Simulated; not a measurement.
# What PBE and RPA@PBE cost for CH2NSn

CH2NSn has 5 atoms, and is taken here with a charge of +1 and with spin multiplicity 1. A run at the RPA@PBE/def2-TZVPP level (140 basis functions) needed 3.6 s, on 1 thread of an Intel Xeon 6975P-C (Granite Rapids).

Neighbour distances: Sn–C 2.06 Å, C–N 1.17 Å, Sn–H 1.69 Å. Single points, run with an electronic-structure code. Settings: def2-TZVPP (140 functions); core potential. Each one ran with 1 thread of an Intel Xeon 6975P-C (Granite Rapids).

| Method | Energy (hartree) | Correlation energy (hartree) | Wall time | Notes |
| --- | --- | --- | --- | --- |
| BLYP | −307.95756 | – | 1.3 s |  |
| PBE | −307.90967 | – | 1.2 s |  |
| r²SCAN | −308.04790 | – | 2.1 s |  |
| HF | −306.53380 | – | 1.4 s |  |
| B3LYP | −308.09903 | – | 2.0 s |  |
| CAM-B3LYP | −307.95877 | – | 2.1 s |  |
| ωB97M-V | −307.94702 | – | 5.7 s |  |
| B2PLYP | −307.74728 | – | 3.9 s | 6 frozen orbitals |
| MP2 | −307.16806 | −0.63425 | 2.2 s | 6 frozen orbitals |
| RPA@PBE | −307.44761 | −0.95772 | 3.6 s | 6 frozen orbitals |

On like hardware and at like settings, B2PLYP took about 3.2 times as long as PBE, MP2 about 1.8 times and RPA@PBE about 2.9 times.

The RPA@PBE run was launched with `dft run input.yaml --threads 1 --pin off --max-ram 3480MiB --events-out events.jsonl --progress --plain --runs-dir runs`.

Each time is the wall time of a single run on a shared host, where other jobs can slow it. The program was a development build of December 2026, and later builds may differ in speed. Unless noted, its times include a search for a lower state from other starts. The results hold for the settings shown, and need not be converged.
